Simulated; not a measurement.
# The cost of calculations on C6H3F3

C6H3F3 has 12 atoms, and is taken here with a charge of +1 and with spin multiplicity 2. A run at the B2PLYP/pcseg-2 level (312 basis functions) took 2.9 min, on 4 threads of an Arm Neoverse V2. Every run below took under five minutes.

Neighbour distances: C–F 1.33 Å, C–C 1.38 to 1.39 Å, C–H 1.08 Å. Single point, run with an electronic-structure code. Settings: pcseg-2 (312 functions); unrestricted. B2PLYP (9 frozen orbitals) took 2.9 min on 4 threads of an Arm Neoverse V2. Result: energy −529.43125 hartree.

Another geometry was used too. Neighbour distances: C–F 1.33 to 1.44 Å, C–C 1.11 to 1.61 Å, C–H 1.15 to 1.27 Å. The geometry need not be a minimum. Single point with forces, run with an electronic-structure code. Settings: STO-3G (48 functions); unrestricted. PBE-D3(BJ) took 4.3 s on 4 threads of an Arm Neoverse V2. Result: energy −521.66991 hartree.

The B2PLYP/pcseg-2 run was launched with `dft run in.yaml --threads 4 --pin off --events-out ev --progress --plain --max-ram 11315MiB`.

Times are wall-clock times, each measured once on a host shared with other jobs, which makes it rough. The program was a development build of December 2026, and later builds may differ in speed. Unless noted, its times include a search for a lower state from other starts. Results belong to these settings; their convergence is not shown here.
